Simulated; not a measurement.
# CHBe at 10 levels of theory: results, times and hardware

CHBe has 3 atoms, and is taken here with a charge of +1 and with spin multiplicity 1. A run at the CCSD(T)/def2-QZVPP level (123 basis functions) took 4.1 s, on 1 thread of an Arm Neoverse V2. Every run below took under a minute.

Neighbour distances: Be–C 1.62 Å, C–H 1.08 Å. Single points, run with an electronic-structure code. Settings: def2-QZVPP (123 functions). Each run used 1 thread of an Arm Neoverse V2.

| Method | Energy (hartree) | Correlation energy (hartree) | Wall time | Notes |
| --- | --- | --- | --- | --- |
| BLYP | −52.95769 | – | 13 s | unrestricted |
| PBE | −52.88273 | – | 12 s | unrestricted |
| B97M-V | −52.99545 | – | 34 s | unrestricted |
| r²SCAN | −52.94398 | – | 17 s | unrestricted |
| HF | −52.66804 | – | 2.0 s | unrestricted |
| B3LYP | −52.98057 | – | 7.5 s | unrestricted |
| PBE0 | −52.89406 | – | 4.9 s | unrestricted |
| ωB97M-V | −52.94023 | – | 11 s | unrestricted |
| B2PLYP | −52.91978 | – | 6.5 s | 2 frozen orbitals; unrestricted |
| CCSD(T) | −52.80298 | −0.18399 | 4.1 s | 2 frozen orbitals |

No ratio to PBE is drawn for the higher levels, because of different settings or searches for a lower state. ⟨S²⟩ of the unrestricted determinant reaches 1.01, against 0.00 for a pure spin state.

The CCSD(T) run was launched with `dft run in.yaml --threads 1 --pin off --events-out ev --progress --plain --max-ram 2393MiB`.

Times are wall-clock times, each measured once on a host shared with other jobs, which makes it rough. The program was a development build of December 2026, and later builds may differ in speed. Unless noted, its times include a search for a lower state from other starts. The results hold for the settings shown, and need not be converged.
